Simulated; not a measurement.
# Timings for CdGe62: PBEsol and r²SCAN

The system is a supercell of composition CdGe62 with a charge of −2 per cell. A run at the r²SCAN level (63 atoms, 2×2×2 shifted k mesh) needed 7.2 min, on 8 threads of an Arm Neoverse N1.

Starting cell: 63 atoms, edges of 11.351 Å, angles of 90°, 23.22 Å³ per atom. Relaxation of the atoms, run with an electronic-structure code. Further output: field gradients. Settings: plane waves to 420 eV with PAW; a 2×2×2 shifted k mesh; no spin polarisation. PBEsol took 20 min on 8 threads of an Arm Neoverse N1. Result: no gap.

Cell: 63 atoms, edges of 11.351 Å, angles of 90°, 23.22 Å³ per atom. Its atoms' positions may differ from those above. Single point with forces and field gradients, computed with an electronic-structure code. Settings: plane waves to 500 eV with PAW; a 2×2×2 shifted k mesh; no spin polarisation. r²SCAN took 7.2 min on 8 threads of an Arm Neoverse N1. Result: no gap, largest force 0.210 eV/Å.

The r²SCAN run was launched with `dft run input.yaml --threads 8 --pin off --max-ram 24576MiB --backend cpu --events-out ev --progress --plain --runs-dir out`.

Times are wall-clock times, each measured once on a host shared with other jobs, which makes it rough. The program was a development build of December 2026, and later builds may differ in speed. Results belong to these settings; their convergence is not shown here.
